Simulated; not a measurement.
# Re7 at 8 levels of theory: results, times and hardware

Re7 has 7 atoms, and is taken here with a charge of +1 and with spin multiplicity 1. A run at the RPA@PBE/def2-TZVP level (280 basis functions) needed 68 s, on 4 threads of an Intel Xeon Platinum 8559C (Emerald Rapids), building on an earlier run. Every run below took under five minutes.

Neighbour distances: Re–Re 2.21 to 3.65 Å. Single points, computed with an electronic-structure code. Settings: def2-TZVP (280 functions); no search from other starts; core potential; started from an earlier run. Each run used 4 threads of an Intel Xeon Platinum 8559C (Emerald Rapids).

| Method | Energy (hartree) | Correlation energy (hartree) | HOMO–LUMO gap (eV) | Wall time | Notes |
| --- | --- | --- | --- | --- | --- |
| PBE-D4 | −548.29118 | – | 0.17 | 9.0 s | also forces |
| r²SCAN-D4 | −548.12896 | – | 0.23 | 13 s |  |
| LC-ωPBE | −547.58609 | – | 5.13 | 24 s |  |
| PBE0-D4 | −547.72665 | – | 1.42 | 17 s |  |
| r²SCANh-D4 | −547.89901 | – | 0.72 | 16 s |  |
| PBE-QIDH | −547.01154 | – | – | 27 s | no frozen orbitals |
| MP2 | −545.96008 | −4.14381 | – | 2.0 min | no frozen orbitals |
| RPA@PBE | −545.99798 | −4.36870 | – | 68 s | no frozen orbitals |

No ratio to PBE-D4 is drawn for the higher levels, since the runs differ in settings.

The RPA@PBE run was launched with `dft run in.yaml --threads 4 --pin off --events-out ev --progress --plain --max-ram 4787MiB`.

Each time is the wall time of a single run on a host shared with other jobs, which makes it rough. The program was a development build of December 2026, and later builds may differ in speed. The results hold for the settings shown, and need not be converged.
